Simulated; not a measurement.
# Timings for C10H10Br2Hf: PBE and PBE0

C10H10Br2Hf has 23 atoms, and is taken here with a charge of +1 and with spin multiplicity 2. A run at the PBE0-D4/def2-SVP level (286 basis functions) finished in 56 s, on 4 threads of an Arm Neoverse V1.

Neighbour distances: Hf–Br 2.58 Å, Hf–C 2.51 to 2.56 Å, C–C 1.42 to 1.43 Å, C–H 1.10 Å. Single points, computed with an electronic-structure code. Settings: def2-SVP (286 functions); unrestricted; no search from other starts; core potential. Each one ran with 4 threads of an Arm Neoverse V1.
- PBE-D4 (started from an earlier run): 22 s; energy −5581.20173 hartree
- PBE0-D4: 56 s; energy −5581.38159 hartree

No cost ratio is given, since the runs differ in settings.

The PBE0-D4 run was launched with `dft run in.yaml --threads 4 --pin off --events-out ev --progress --plain --max-ram 6963MiB`.

Each time is the wall time of a single run on a shared host, where other jobs can slow it. The program was a development build of December 2026, and later builds may differ in speed. The results hold for the settings shown, and need not be converged.
